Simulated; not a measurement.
# YF3 at 2 levels of theory: results, times and hardware

The system is a crystal of composition YF3. A relaxation of cell and atoms at the r²SCAN level (8 atoms, 4×4×4 k mesh) needed 21 s, on 1 thread of an Intel Xeon 6975P-C (Granite Rapids). Every run below took under a minute.

Starting cell: 8 atoms, space group Pm-3n, edges of 4.789 Å, angles of 90°, 13.73 Å³ per atom. Relaxations of cell and atoms, computed with an electronic-structure code. Settings: a 4×4×4 k mesh; no spin polarisation. Each run used 1 thread of an Intel Xeon 6975P-C (Granite Rapids).
- PBE (plane waves to 420 eV with PAW): 10 s; relaxed volume 10.97 Å³/atom, gap 5.05 eV
- r²SCAN (plane waves to 500 eV with PAW): 21 s; relaxed volume 10.60 Å³/atom, gap 5.87 eV

No cost ratio is given, since the runs differ in settings.

The r²SCAN run was launched with `dft run input.yaml --threads 1 --pin off --max-ram 3072MiB --backend cpu --events-out ev --progress --plain --runs-dir out`.

Each time is the wall time of a single run on a shared host, where other jobs can slow it. The times of the program are those of a development build of December 2026. Gaps are read on the k mesh, which can miss the band edges. The results hold for the settings shown, and need not be converged.
